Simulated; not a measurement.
The cost of calculations on CH4F3NOW

CH4F3NOW has 11 atoms, and is taken here as neutral and with spin multiplicity 1. A run at the CCSD(T)/def2-SVP level (136 basis functions) finished in 98 s, on 2 threads of an Arm Neoverse V2. Every run below took under five minutes.

Neighbour distances include: W–F 1.90 to 1.91 Å, W–O 1.90 Å, W–C 1.76 Å, C–N 1.43 Å. Single points, computed with an electronic-structure code. Settings: core potential. Hardware for each run: 2 threads of an Arm Neoverse V2.

Method   Basis                       Energy (hartree)  Correlation energy (hartree)  Wall time  Notes
MP2      def2-TZVPP (298 functions)  −536.39804        −1.89095                      14 s       6 frozen orbitals
CCSD(T)  def2-SVP (136 functions)    −535.35663        −1.46482                      98 s       6 frozen orbitals

No cost ratio is given, since the runs differ in settings.

The CCSD(T)/def2-SVP run was launched with:
    dft run input.yaml --threads 2 --pin off --max-ram 6090MiB --events-out events.jsonl --progress --plain --runs-dir runs

Times are wall-clock times, each measured once on a host shared with other jobs, which makes it rough. The times of the program are those of a development build of December 2026. Unless noted, its times include a search for a lower state from other starts. Results belong to these settings; their convergence is not shown here.
